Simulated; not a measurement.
# How long does CCSD(T) take for GaH2I?

GaH2I has 4 atoms, and is taken here with a charge of −1 and with spin multiplicity 2. A run at the CCSD(T)/def2-TZVPD level (131 basis functions) finished in 39 s, on 4 threads of an Arm Neoverse V2, building on an earlier run. Every run below took under a minute.

Neighbour distances: Ga–I 2.51 Å, Ga–H 1.57 Å. Single points, computed with an electronic-structure code. Settings: def2-TZVPD (131 functions); unrestricted; core potential. Hardware for each run: 4 threads of an Arm Neoverse V2.
- PBE-D4 (no search from other starts; started from an earlier run): 1.6 s; energy −2223.50895 hartree
- r²SCAN-D4 (no search from other starts; started from an earlier run): 3.3 s; energy −2223.92503 hartree
- PBE0-D4: 2.6 s; energy −2223.57734 hartree
- CCSD(T) (13 frozen orbitals; no search from other starts; started from an earlier run): 39 s; energy −2221.85054 hartree, correlation energy −0.73767 hartree

No ratio to PBE-D4 is drawn for r²SCAN-D4, PBE0-D4 or CCSD(T), because of different settings or a start from an earlier run. The highest filled level lies above zero in at least one run, where the extra charge is then held only by the finite basis.

The CCSD(T) run was launched with `dft run in.yaml --threads 4 --pin off --events-out ev --progress --plain --max-ram 3916MiB`.

Times are wall-clock times, each measured once on a shared host, where other jobs can slow it. The program was a development build of December 2026, and later builds may differ in speed. Unless noted, its times include a search for a lower state from other starts. Results belong to these settings; their convergence is not shown here.
